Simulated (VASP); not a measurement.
# What PBE and r²SCAN cost for PtPd4

The system is a crystal of composition PtPd4. A run at the r²SCAN level (5 atoms, 12×12×6 k mesh) needed 19 min in VASP, with 1 MPI rank on a virtual AMD Turin.

Cell: 5 atoms, space group P-3m1, edges of 4.313, 4.313 and 5.382 Å, angles of 90°, 90° and 120°, 17.34 Å³ per atom. Single points with forces and stress, computed with VASP 6.6.1. Settings: plane waves to 520 eV with PAW (Pd, Pt); a 12×12×6 k mesh; no spin polarisation.
- PBE: 3.2 min with 1 MPI rank on an AMD EPYC (Zen 5); no gap, pressure −0.3 GPa, largest force 0.007 eV/Å
- r²SCAN: 19 min with 1 MPI rank on a virtual AMD Turin; no gap, pressure −3.8 GPa, largest force 0.035 eV/Å

No cost ratio is given, since the runs differ in hardware and settings. The time of r²SCAN includes a first step with PBE, which took 4.6 min. A busy host probably lengthened the run of r²SCAN.

Each step of the r²SCAN run was launched with `mpirun -np 1 vasp_std > vasp.out`.

Each time is the wall time of a single run on a host shared with other jobs, which makes it rough. The results hold for the settings shown, and need not be converged.
